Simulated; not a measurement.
# The cost of calculations on NaBiS2

The system is a crystal of composition NaBiS2. A run at the HSE06 level (8 atoms, 4×4×4 k mesh) finished in 95 s, on one NVIDIA H100 GPU and 2 threads of an AMD EPYC 7R13 (Zen 3). Every run below took under five minutes.

Cell: 8 atoms, space group I4_1/amd, edges of 7.085 Å, angles of 132.9°, 132.9° and 68.8°, 23.40 Å³ per atom. Single points with forces, stress and bands on a path, run with an electronic-structure code. Settings: no spin polarisation.

| Method | Basis | k mesh | Gap (eV) | Pressure (GPa) | Largest force (eV/Å) | Wall time | Hardware |
| --- | --- | --- | --- | --- | --- | --- | --- |
| PBE | PAW, 420 eV | 6×6×6 | 1.16 | 1.2 | 0.021 | 13 s | 2 threads, AMD EPYC 7R13 (Zen 3) |
| r²SCAN | PAW, 500 eV | 6×6×6 | 1.34 | 0.0 | 0.001 | 16 s | 2 threads, AMD EPYC 7R13 (Zen 3) |
| HSE06 | PAW, 420 eV | 4×4×4 | 1.56 | −0.3 | 0.159 | 95 s | 1 × NVIDIA H100 + 2 threads, AMD EPYC 7R13 (Zen 3) |
| PBE0 | PAW, 420 eV | 4×4×4 | 2.16 | −0.4 | 0.157 | 96 s | 1 × NVIDIA H100 + 2 threads, AMD EPYC 7R13 (Zen 3) |

No ratio to PBE is drawn for r²SCAN, HSE06 or PBE0, since the runs differ in hardware or settings.

Starting cell: 8 atoms, space group I4_1/amd, edges of 7.159 Å, angles of 133.1°, 133.1° and 68.4°, 23.99 Å³ per atom. Relaxation of cell and atoms, computed with an electronic-structure code. Settings: plane waves to 500 eV with PAW; a 6×6×6 k mesh; no spin polarisation. r²SCAN took 54 s on 2 threads of an AMD EPYC 7R13 (Zen 3). Result: relaxed volume 23.40 Å³/atom, gap 1.34 eV.

The r²SCAN (relaxation) run was launched with `dft run input.yaml --threads 2 --pin off --max-ram 29491MiB --backend cpu --events-out ev --progress --plain --runs-dir out`.

Times are wall-clock times, each measured once on a shared host, where other jobs can slow it. Other jobs may have used the GPU too. The program was a development build of December 2026, and later builds may differ in speed. Gaps are read on the k mesh, which can miss the band edges. The results hold for the settings shown, and need not be converged.
